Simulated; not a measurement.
# C4H8BFO at 3 levels of theory: results, times and hardware

C4H8BFO (SMILES COB(F)C1CC1) has 15 atoms, and is taken here as neutral and with spin multiplicity 1. A run at the CCSD(T)/def2-SVP level (138 basis functions) finished in 25 s, on 4 threads of an Arm Neoverse V1. Every run below took under a minute.

Neighbour distances include: C–O 1.41 Å, B–F 1.34 Å, B–O 1.35 Å, C–C 1.48 to 1.52 Å. Single points, computed with an electronic-structure code. Hardware for each run: 4 threads of an Arm Neoverse V1.

| Method | Basis | Energy (hartree) | Correlation energy (hartree) | Wall time | Notes |
| --- | --- | --- | --- | --- | --- |
| MP2 | def2-TZVPP (329 functions) | −356.60215 | −1.25231 | 7.2 s | 7 frozen orbitals |
| CCSD(T) | def2-SVP (138 functions) | −356.02560 | −1.08687 | 25 s | 7 frozen orbitals |

No cost ratio is given, since the runs differ in settings.

Another geometry was used too. Neighbour distances include: C–O 1.41 Å, B–F 1.35 Å, B–O 1.33 Å, C–C 1.48 to 1.51 Å. Single point, computed with an electronic-structure code. Settings: def2-SVP (138 functions); no search from other starts. r²SCAN-D4 took 1.9 s on 4 threads of an Arm Neoverse V1. Result: energy −356.78134 hartree.

The CCSD(T)/def2-SVP run was launched with `dft run input.yaml --threads 4 --pin off --max-ram 7830MiB --events-out events.jsonl --progress --plain --runs-dir runs`.

Each time is the wall time of a single run on a shared host, where other jobs can slow it. The program was a development build of December 2026, and later builds may differ in speed. Unless noted, its times include a search for a lower state from other starts. Results belong to these settings; their convergence is not shown here.
